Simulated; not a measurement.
# Timings for CH6NOSb: PBE, CCSD(T) and more

CH6NOSb (SMILES C[O][SbH][NH2]) has 10 atoms, and is taken here as neutral and with spin multiplicity 1. A run at the CCSD(T)/def2-TZVPP level (227 basis functions) needed 2.7 min, on 4 threads of an Arm Neoverse V1. Every run below took under five minutes.

Neighbour distances include: Sb–O 1.98 Å, Sb–N 2.01 Å, C–O 1.40 Å, Sb–H 1.71 Å. Single points, computed with an electronic-structure code. Settings: core potential. Each one ran with 4 threads of an Arm Neoverse V1.

| Method | Basis | Energy (hartree) | Correlation energy (hartree) | HOMO–LUMO gap (eV) | Dipole (D) | Wall time | Notes |
| --- | --- | --- | --- | --- | --- | --- | --- |
| PBE-D4 | def2-TZVPP (227 functions) | −411.81705 | – | 4.45 | 1.44 | 2.1 s | also forces |
| r²SCAN-D4 | def2-TZVPP (227 functions) | −412.01985 | – | 4.96 | 1.47 | 4.0 s | also forces |
| B3LYP-D4 | def2-TZVPP (227 functions) | −412.11834 | – | 6.11 | 1.53 | 3.5 s | also forces |
| PBE0-D4 | def2-TZVPP (227 functions) | −411.83273 | – | 6.54 | – | 2.4 s |  |
| ωB97X-V | def2-TZVPP (227 functions) | −411.94337 | – | 10.74 | – | 7.0 s |  |
| B2PLYP | def2-TZVPP (227 functions) | −411.67794 | – | – | – | 4.9 s | 7 frozen orbitals |
| MP2 | def2-QZVPP (433 functions) | −411.28473 | −1.27315 | – | – | 17 s | 7 frozen orbitals |
| CCSD(T) | def2-TZVPP (227 functions) | −411.03851 | −1.03889 | – | – | 2.7 min | 7 frozen orbitals |

With matching settings and hardware, r²SCAN-D4/def2-TZVPP took about 1.9 times as long as PBE-D4/def2-TZVPP, and B3LYP-D4/def2-TZVPP about 1.7 times. No ratio to PBE-D4/def2-TZVPP is drawn for the other higher levels, since the runs differ in settings.

The CCSD(T)/def2-TZVPP run was launched with `dft run in.yaml --threads 4 --pin off --events-out ev --progress --plain --max-ram 10444MiB`.

Times are wall-clock times, each measured once on a host shared with other jobs, which makes it rough. The times of the program are those of a development build of December 2026. Unless noted, its times include a search for a lower state from other starts. The results hold for the settings shown, and need not be converged.
